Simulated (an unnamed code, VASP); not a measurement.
# In9Ga3Sb3As9: results and run times by method

The system is an interface cell of composition In9Ga3Sb3As9. A run at the HSE06 level (24 atoms, 4×4×1 k mesh) needed 64 s in the unnamed code, on one NVIDIA GB300 GPU and 8 threads of an Arm Neoverse V2.

Cell: 24 atoms, edges of 4.304, 4.304 and 36.580 Å, angles of 90°. Single point with forces, populations and analysis of states, computed with the unnamed code. Settings: plane waves to 420 eV with PAW; a 4×4×1 k mesh; no spin polarisation. HSE06 took 64 s on one NVIDIA GB300 GPU and 8 threads of an Arm Neoverse V2. Result: gap 0.19 eV, largest force 0.094 eV/Å.

The cell is the same as above. Single point with forces and stress, computed with VASP 6.6.1. Settings: plane waves to 400 eV with PAW (As, Ga_d, In_d, Sb); a 6×6×1 k mesh; no spin polarisation; PBEsol. Result: gap 0.07 eV, largest force 0.013 eV/Å.

The HSE06 run was launched with `dft run in.yaml --threads 8 --pin off --max-ram 118750MiB --runs-dir r --events-out ev --progress --plain --backend cuda --devices 0,`.

Each time is the wall time of a single run on a shared host, where other jobs can slow it. Other jobs may have used the GPU too. The times of the unnamed code are those of a development build of December 2026. Gaps lie between the cell's highest filled and lowest empty level on the k mesh. Results belong to these settings; their convergence is not shown here.
